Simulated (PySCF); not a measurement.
# The cost of calculations on C8H8S

C8H8S (SMILES C1=C(c2cccs2)CC1) has 17 atoms, and is taken here as neutral and with spin multiplicity 1. An NMR calculation at the PBE0/pcSseg-1 level (200 basis functions) took 40 s in PySCF, on 1 thread of an Arm Neoverse V1. Every run below took under a minute.

Neighbour distances: C–S 1.72 to 1.74 Å, C–C 1.34 to 1.55 Å, C–H 1.07 to 1.09 Å. NMR calculations with field gradients and a triplet excitation, run with PySCF 2.14.0 (with in-house routines). Settings: density fitting. Hardware for each run: 1 thread of an Arm Neoverse V1.
- KT2 (cc-pVDZ, 170 functions): 46 s; mean C shielding 98.8 ppm, mean H shielding 27.00 ppm, HOMO–LUMO gap 3.28 eV
- PBE0 (pcSseg-1, 200 functions): 40 s; mean C shielding 76.4 ppm, mean H shielding 26.89 ppm, HOMO–LUMO gap 4.96 eV

No ratio is drawn from the two times, since the runs differ in settings.

Times are wall-clock times, each measured once on a shared host, where other jobs can slow it. The results hold for the settings shown, and need not be converged.
